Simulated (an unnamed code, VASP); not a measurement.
# Al7BN8 at 2 levels of theory: results, times and hardware

The system is a periodic cell of composition Al7BN8. A run at the r²SCAN level (96 atoms, 1×1×1 shifted k mesh) needed 7.8 min in VASP, with 4 MPI ranks on an AMD EPYC 9R45 (Zen 5).

Cell: 96 atoms, space group P1, edges of 9.140, 10.548 and 9.779 Å, angles of 90°, 9.82 Å³ per atom. Single points with forces, stress and fields on a grid, run with VASP 6.6.1. Settings: a 1×1×1 shifted k mesh; no spin polarisation; symmetry off.

| Method | Basis | Gap (eV) | Pressure (GPa) | Largest force (eV/Å) | Wall time | Hardware |
| --- | --- | --- | --- | --- | --- | --- |
| PBEsol | PAW (Al, B, N), 520 eV | 4.84 | 0.1 | 0.031 | 47 min | 1 MPI rank, AMD EPYC 7R13 (Zen 3) |
| r²SCAN | PAW (Al, B, N), 770 eV | 5.63 | −1.1 | 0.366 | 7.8 min | 4 MPI ranks, AMD EPYC 9R45 (Zen 5) |

No cost ratio is given, since the runs differ in hardware and settings. The time of r²SCAN includes a first step with PBE, which took 2.3 min. A busy host probably lengthened the run of PBEsol.

The cell is the same as above. Single point with forces, populations and analysis of states, computed with the unnamed code. Settings: plane waves to 500 eV with PAW; a 1×1×1 shifted k mesh; no spin polarisation; symmetry off. r²SCAN result: gap 5.63 eV, largest force 0.313 eV/Å.

Each step of the r²SCAN (VASP) run was launched with `mpirun -np 4 vasp_std > vasp.out`.

Times are wall-clock times, each measured once on a host shared with other jobs, which makes it rough. The unnamed code was a development build of December 2026. Gaps are read on the k mesh, which can miss the band edges. Results belong to these settings; their convergence is not shown here.
